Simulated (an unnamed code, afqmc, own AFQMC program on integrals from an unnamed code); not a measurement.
The cost of calculations on Al2

Al2 has 2 atoms, and is taken here as neutral and with spin multiplicity 1. A run at the full CI/cc-pVTZ level (68 basis functions) took 49 s in the unnamed code, on one NVIDIA H100 GPU and 2 threads of an AMD EPYC 7R13 (Zen 3).

No bond of normal length joins Al and Al, which come within 3.03 Å. The geometry need not be a minimum. Single points, run with the unnamed code.

Method    Basis                   Energy (hartree)  Correlation energy (hartree)  Wall time  Hardware                                            Notes
PBE       cc-pVTZ (68 functions)  −484.51219        –                             12 s       1 thread, AMD EPYC 7R13 (Zen 3)                     unrestricted
r²SCAN    cc-pVTZ (68 functions)  −484.72137        –                             28 s       1 thread, AMD EPYC 7R13 (Zen 3)                     unrestricted
HF        cc-pVTZ (68 functions)  −483.78692        –                             3.1 s      1 thread, AMD EPYC 7R13 (Zen 3)                     unrestricted
B3LYP     cc-pVTZ (68 functions)  −484.82413        –                             13 s       1 thread, AMD EPYC 7R13 (Zen 3)                     unrestricted
PBE0      cc-pVTZ (68 functions)  −484.55437        –                             12 s       1 thread, AMD EPYC 7R13 (Zen 3)                     unrestricted
ωB97M-V   cc-pVTZ (68 functions)  −484.74490        –                             30 s       1 thread, AMD EPYC 7R13 (Zen 3)                     unrestricted
B2PLYP    cc-pVTZ (68 functions)  −484.54617        –                             7.0 s      1 thread, AMD EPYC 7R13 (Zen 3)                     10 frozen orbitals; unrestricted
MP2       cc-pVDZ (36 functions)  −483.84840        −0.07492                      2.0 s      1 thread, Arm Neoverse V1                           no frozen orbitals; unrestricted; also forces
RPA@PBE   cc-pVTZ (68 functions)  −483.98982        −0.22223                      16 s       1 thread, AMD EPYC 7R13 (Zen 3)                     10 frozen orbitals; unrestricted
CCSD(T)   cc-pVTZ (68 functions)  −483.90392        −0.11699                      23 s       1 thread, AMD EPYC 7R13 (Zen 3)                     10 frozen orbitals; unrestricted
CCSDT(Q)  cc-pVTZ (68 functions)  −483.90320        −0.13956                      8.5 s      1 thread, AMD EPYC 7R13 (Zen 3)                     10 frozen orbitals
CCSDTQ    cc-pVTZ (68 functions)  −483.90340        −0.13977                      14 s       1 × NVIDIA H100 + 2 threads, AMD EPYC 7R13 (Zen 3)  10 frozen orbitals
full CI   cc-pVTZ (68 functions)  −483.90345        –                             49 s       1 × NVIDIA H100 + 2 threads, AMD EPYC 7R13 (Zen 3)  10 frozen orbitals

No ratio to PBE/cc-pVTZ is drawn for the higher levels, because of different hardware or settings or searches for a lower state. ⟨S²⟩ of the unrestricted determinant reaches 1.15, against 0.00 for a pure spin state. The T1 diagnostic reaches 0.091, so coupled cluster is less dependable here than usual.

The geometry is the same as above. Single points, computed with afqmc (an in-house AFQMC program). Settings: 6 correlated electrons; integrals made beforehand.

Method    Basis                   Energy (hartree)  Hardware                                            Notes
AFQMC/HF  cc-pVDZ (36 functions)  −483.87583        1 × NVIDIA H100 + 2 threads, AMD EPYC 7R13 (Zen 3)  phaseless, with the HF trial state; statistical error 0.73 millihartree
AFQMC/HF  cc-pVTZ (68 functions)  −483.88906        1 thread, Arm Neoverse V1                           phaseless, with the HF trial state; statistical error 1.06 millihartree; unrestricted

Another geometry was used too. Neighbour distances: Al–Al 2.77 Å. The geometry need not be a minimum. Single points, computed with the unnamed code. Settings: cc-pVDZ (36 functions). Hardware for each run: 1 thread of an Arm Neoverse V1.

Method          Energy (hartree)  Wall time  Notes
PBE             −484.50003        12 s       unrestricted
SC-NEVPT2(2,2)  −483.83169        1.7 s      frozen core

No ratio is drawn from the two times, since the runs differ in settings. ⟨S²⟩ of the unrestricted determinant reaches 1.02, against 0.00 for a pure spin state.

The full CI/cc-pVTZ run was launched with:
    dft run in.yaml --threads 2 --pin off --events-out ev --progress --plain --max-ram 16896MiB --backend cuda --devices 0, --max-vram 18GiB

Times are wall-clock times, each measured once on a shared host, where other jobs can slow it. Other jobs may have used the GPU too. The times of the unnamed code are those of a development build of December 2026. Unless noted, its times include a search for a lower state from other starts. The results hold for the settings shown, and need not be converged.
